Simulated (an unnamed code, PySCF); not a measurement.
# Timings for C6H10FO: r²SCAN, CCSD(T) and more

C6H10FO (SMILES C=C[C+](CCF)OC) has 18 atoms, and is taken here with a charge of +1 and with spin multiplicity 1. A run at the CCSD(T)/def2-SVP level (162 basis functions) needed 66 s in the unnamed code, on 4 threads of an Arm Neoverse V1.

Neighbour distances: C–F 1.38 Å, C–O 1.28 to 1.46 Å, C–C 1.35 to 1.54 Å, C–H 1.09 to 1.10 Å. Single points, computed with the unnamed code. Hardware for each run: 4 threads of an Arm Neoverse V1.
- MP2 (def2-TZVPP, 388 functions; 8 frozen orbitals): 14 s; energy −408.66605 hartree, correlation energy −1.44833 hartree
- CCSD(T) (def2-SVP, 162 functions; 8 frozen orbitals): 66 s; energy −408.02191 hartree, correlation energy −1.27595 hartree

No ratio is drawn from the two times, since the runs differ in settings.

Another geometry was used too. Neighbour distances: C–F 1.36 Å, C–O 1.27 to 1.42 Å, C–C 1.34 to 1.55 Å, C–H 1.08 to 1.09 Å. NMR calculation, run with PySCF 2.14.0 (with in-house routines). Settings: pcSseg-1 (186 functions); density fitting; continuum solvent, chloroform; CAM-B3LYP. Result: mean C shielding 58.9 ppm, mean H shielding 25.95 ppm, HOMO–LUMO gap 8.04 eV.

Neighbour distances: C–F 1.36 Å, C–O 1.27 to 1.42 Å, C–C 1.34 to 1.55 Å, C–H 1.08 to 1.09 Å. Single point, run with the unnamed code. Settings: def2-SVP (162 functions); no search from other starts. r²SCAN-D4 took 2.2 s on 4 threads of an Arm Neoverse V1. Result: energy −408.88659 hartree.

The CCSD(T)/def2-SVP run was launched with `dft run input.yaml --threads 4 --pin off --max-ram 7830MiB --events-out events.jsonl --progress --plain --runs-dir runs`.

Times are wall-clock times, each measured once on a shared host, where other jobs can slow it. The unnamed code was a development build of December 2026, and later builds may differ in speed. Unless noted, its times include a search for a lower state from other starts. The results hold for the settings shown, and need not be converged.
